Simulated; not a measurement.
# Timings for CH3BFInO: r²SCAN, CCSD(T) and more

CH3BFInO has 8 atoms, and is taken here as neutral and with spin multiplicity 1. A run at the CCSD(T)/def2-SVP level (97 basis functions) took 11 s, on 2 threads of an Arm Neoverse V1. Every run below took under a minute.

Neighbour distances include: In–F 2.42 Å, In–O 2.25 Å, C–O 1.48 Å, B–F 1.45 Å. Single points, computed with an electronic-structure code. Settings: core potential. Hardware for each run: 2 threads of an Arm Neoverse V1.

| Method | Basis | Energy (hartree) | Correlation energy (hartree) | HOMO–LUMO gap (eV) | Dipole (D) | Wall time | Notes |
| --- | --- | --- | --- | --- | --- | --- | --- |
| PBE0 | def2-TZVPD (237 functions) | −429.89036 | – | 5.14 | 3.75 | 9.9 s | also forces |
| MP2 | def2-TZVPP (216 functions) | −429.02647 | −1.03583 | – | – | 5.7 s | 8 frozen orbitals |
| CCSD(T) | def2-SVP (97 functions) | −428.42149 | −0.72017 | – | – | 11 s | 8 frozen orbitals |

No ratio to PBE0/def2-TZVPD is drawn for MP2/def2-TZVPP or CCSD(T)/def2-SVP, since the runs differ in settings.

Another geometry was used too. Neighbour distances include: In–F 2.46 Å, In–O 2.35 Å, C–O 1.44 Å, B–F 1.50 Å. Single point, run with an electronic-structure code. Settings: def2-SVP (97 functions); no search from other starts; core potential. r²SCAN-D4 took 2.0 s on 2 threads of an Arm Neoverse V1. Result: energy −429.80776 hartree.

The CCSD(T)/def2-SVP run was launched with `dft run input.yaml --threads 2 --pin off --max-ram 4350MiB --events-out events.jsonl --progress --plain --runs-dir runs`.

Times are wall-clock times, each measured once on a shared host, where other jobs can slow it. The program was a development build of December 2026, and later builds may differ in speed. Unless noted, its times include a search for a lower state from other starts. Results belong to these settings; their convergence is not shown here.
